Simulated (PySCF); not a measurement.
# C2H3F2NOSi at 4 levels of theory: results, times and hardware

C2H3F2NOSi (SMILES C[Si](F)(F)N=C=O) has 10 atoms, and is taken here as neutral and with spin multiplicity 1. An NMR calculation at the PBE0/pcSseg-2 level (301 basis functions) needed 40 s in PySCF, on 1 thread of an Arm Neoverse V1. Every run below took under a minute.

Neighbour distances include: Si–F 1.58 Å, Si–N 1.69 Å, Si–C 1.83 Å, C–O 1.16 Å. NMR calculations, run with PySCF 2.14.0 (with in-house routines). Settings: pcSseg-2 (301 functions); density fitting. Each run used 1 thread of an Arm Neoverse V1.

| Method | Mean C shielding (ppm) | Mean H shielding (ppm) | HOMO–LUMO gap (eV) | Wall time | Notes |
| --- | --- | --- | --- | --- | --- |
| KT3 | 127.3 | 31.24 | 7.24 | 53 s |  |
| B97-2 | 125.1 | 31.24 | 9.29 | 36 s |  |
| PBE0 | 124.6 | 31.12 | 9.53 | 40 s | also field gradients |
| ωB97X-D | 123.8 | 31.23 | 13.11 | 49 s |  |

On like hardware and at like settings, ωB97X-D took about as long as KT3. No ratio to KT3 is drawn for PBE0, since the runs differ in settings.

Times are wall-clock times, each measured once on a host shared with other jobs, which makes it rough. Results belong to these settings; their convergence is not shown here.
